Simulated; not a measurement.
# MgSi47C48 at 3 levels of theory: results, times and hardware

The system is a supercell of composition MgSi47C48 with a charge of −1 per cell. A run at the HSE06 level (96 atoms, 1×1×1 shifted k mesh) needed 54 s, on one NVIDIA H100 GPU and 4 threads of an AMD EPYC 7R13 (Zen 3), building on an earlier run.

Cell: 96 atoms, edges of 10.718, 10.718 and 10.129 Å, angles of 90°, 90° and 120°, 10.50 Å³ per atom. Single points with forces, computed with an electronic-structure code. Settings: a 1×1×1 shifted k mesh; spin-polarised; total moment held. Each one ran with one NVIDIA H100 GPU and 4 threads of an AMD EPYC 7R13 (Zen 3).

| Method | Basis | Gap (eV) | Largest force (eV/Å) | Net moment (μB) | Wall time | Notes |
| --- | --- | --- | --- | --- | --- | --- |
| PBE | PAW (an earlier set), 420 eV | 0.10 | 0.022 | 1.00 | 6.5 s | started from an earlier run |
| r²SCAN | PAW (an earlier set), 500 eV | 0.19 | 0.081 | 1.00 | 10 s |  |
| HSE06 | PAW (an earlier set), 420 eV | – | 0.192 | – | 54 s | started from an earlier run; also populations, field gradients and analysis of states |

No ratio to PBE is drawn for r²SCAN or HSE06, since the runs differ in settings. At one k point in this cell, the results of HSE06 may be off.

Each time is the wall time of a single run on a shared host, where other jobs can slow it. Other jobs may have used the GPU too. The program was a development build of December 2026, and later builds may differ in speed. With spin, its times can include a search for a lower state. Gaps lie between the cell's highest filled and lowest empty level on the k mesh. The results hold for the settings shown, and need not be converged.
